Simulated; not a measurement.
CH2NaO at 6 levels of theory: results, times and hardware

CH2NaO (SMILES [CH2][O][Na]) has 5 atoms, and is taken here as neutral and with spin multiplicity 2. A run at the CCSD(T)/def2-TZVPP level (122 basis functions) took 43 s, on 2 threads of an Arm Neoverse V2. Every run below took under a minute.

Neighbour distances: Na–O 2.17 Å, C–O 1.24 Å, C–H 1.10 Å. The geometry need not be a minimum. Single points, run with an electronic-structure code. Settings: def2-TZVPP (122 functions); unrestricted. Hardware for each run: 2 threads of an Arm Neoverse V2.

Method     Energy (hartree)  Correlation energy (hartree)  Wall time  Notes
PBE-D4     −276.59881        –                             3.2 s
r²SCAN-D4  −276.74841        –                             8.5 s
B3LYP-D4   −276.86031        –                             3.4 s
PBE0-D4    −276.60585        –                             3.5 s
ωB97M-V    −276.76750        –                             18 s
CCSD(T)    −276.36259        −0.59452                      43 s       3 frozen orbitals

No ratio to PBE-D4 is drawn for the higher levels, because of different settings or searches for a lower state.

The CCSD(T) run was launched with:
    dft run in.yaml --threads 2 --pin off --events-out ev --progress --plain --max-ram 4352MiB

Each time is the wall time of a single run on a shared host, where other jobs can slow it. The program was a development build of December 2026, and later builds may differ in speed. Unless noted, its times include a search for a lower state from other starts. Results belong to these settings; their convergence is not shown here.
